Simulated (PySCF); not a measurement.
# What BP86 and r²SCAN cost for TbHO2

TbHO2 has 4 atoms, and is taken here with a charge of +1 and with spin multiplicity 1. A run at the r²SCAN level (63 basis functions) finished in 2.5 s in PySCF, on 2 threads of an Arm Neoverse V2, building on an earlier run.

Neighbour distances: Tb–O 1.75 to 1.93 Å, Tb–H 2.77 Å, O–H 0.97 Å. Single points with forces, run with PySCF 2.14.0. Settings: Tb lcecp-2-SVP with ECP53, O def2-SVP, H def2-SVP (63 functions); density fitting; 7 f electrons in the core, outside the multiplicity; started from an earlier run. Each run used 2 threads of an Arm Neoverse V2.
- BP86: 2.1 s; energy −194.19240 hartree, HOMO–LUMO gap 3.71 eV
- r²SCAN: 2.5 s; energy −194.05905 hartree, HOMO–LUMO gap 4.26 eV

No cost ratio is given, because of a start from an earlier run.

The r²SCAN run was launched with `OMP_NUM_THREADS=2 python run.py`.

Each time is the wall time of a single run on a host shared with other jobs, which makes it rough. Results belong to these settings; their convergence is not shown here.
